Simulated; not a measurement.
# Timings for Ca30Bi2O32: PBEsol and HSE06

The system is a supercell of composition Ca30Bi2O32. A run at the HSE06 level (64 atoms, 1×1×1 shifted k mesh) took 6.9 min, on 7 threads of an Arm Neoverse V2.

Cell: 64 atoms, edges of 9.535 Å, angles of 90°, 13.55 Å³ per atom. Single point with forces, populations and analysis of states, computed with an electronic-structure code. Settings: plane waves to 420 eV with PAW; a 1×1×1 shifted k mesh; no spin polarisation; symmetry off. HSE06 took 6.9 min on 7 threads of an Arm Neoverse V2. Result: gap 1.60 eV, largest force 0.255 eV/Å.

Starting cell: 64 atoms, edges of 9.535 Å, angles of 90°, 13.55 Å³ per atom. Its atoms' positions may differ from those above. Relaxation of the atoms, computed with an electronic-structure code. Further output: populations. Settings: plane waves to 420 eV with PAW; a 1×1×1 shifted k mesh; no spin polarisation; symmetry off. PBEsol took 3.7 min on 7 threads of an Arm Neoverse V2. Result: gap 0.67 eV.

The HSE06 run was launched with `dft run in.yaml --threads 7 --pin off --max-ram 13300MiB --runs-dir r --events-out ev --progress --plain`.

Times are wall-clock times, each measured once on a host shared with other jobs, which makes it rough. The times of the program are those of a development build of December 2026. Gaps lie between the cell's highest filled and lowest empty level on the k mesh. The results hold for the settings shown, and need not be converged.
